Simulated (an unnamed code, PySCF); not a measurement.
# C4H9Cl: results and run times by method

C4H9Cl has 14 atoms, and is taken here with a charge of +1 and with spin multiplicity 2. A run at the PBE0/def2-SVPD level (179 basis functions) finished in 75 s in the unnamed code, on 2 threads of an Arm Neoverse V2.

Neighbour distances: C–Cl 1.85 Å, C–C 1.53 Å, C–H 1.10 Å. Single point, run with the unnamed code. Settings: def2-SVPD (179 functions); unrestricted. PBE0 took 75 s on 2 threads of an Arm Neoverse V2. Result: energy −617.08098 hartree.

Another geometry was used too. Neighbour distances: C–Cl 1.83 Å, C–C 1.52 Å, C–H 1.10 Å. Single point, computed with PySCF 2.14.0 (with in-house routines). Settings: def2-TZVP (215 functions); unrestricted; density fitting; ωB97X-D3(BJ). Result: energy −617.84035 hartree.

The PBE0/def2-SVPD run was launched with `dft run input.yaml --threads 2 --pin off --max-ram 4350MiB --events-out events.jsonl --progress --plain --runs-dir runs`.

Each time is the wall time of a single run on a shared host, where other jobs can slow it. The unnamed code was a development build of December 2026, and later builds may differ in speed. Unless noted, its times include a search for a lower state from other starts. Results belong to these settings; their convergence is not shown here.
